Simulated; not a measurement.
# What HF and r²SCAN cost for CH3ClFSi2

CH3ClFSi2 (SMILES F[SiH2]C=[Si]Cl) has 8 atoms, and is taken here as neutral and with spin multiplicity 2. A run at the r²SCAN-D4/def2-SVP level (97 basis functions) took 3.6 s, on 2 threads of an Intel Xeon Platinum 8259CL (Cascade Lake). Every run below took under ten seconds.

Neighbour distances include: Si–Cl 2.05 Å, Si–F 1.62 Å, Si–C 1.80 to 1.86 Å, Si–H 1.46 Å. Single points, run with an electronic-structure code. Settings: unrestricted. Hardware for each run: 2 threads of an Intel Xeon Platinum 8259CL (Cascade Lake).

| Method | Basis | Energy (hartree) | Wall time | Notes |
| --- | --- | --- | --- | --- |
| r²SCAN-D4 | def2-SVP (97 functions) | −1178.37210 | 3.6 s | no search from other starts |
| HF | STO-3G (40 functions) | −1162.96936 | 0.44 s |  |

No cost ratio is given, since the runs differ in settings. ⟨S²⟩ of the unrestricted determinant reaches 1.05, against 0.75 for a pure spin state.

The r²SCAN-D4/def2-SVP run was launched with `dft run input.yaml --threads 2 --pin off --max-ram 4350MiB --events-out events.jsonl --progress --plain --runs-dir runs`.

Each time is the wall time of a single run on a host shared with other jobs, which makes it rough. The program was a development build of December 2026, and later builds may differ in speed. Unless noted, its times include a search for a lower state from other starts. Results belong to these settings; their convergence is not shown here.
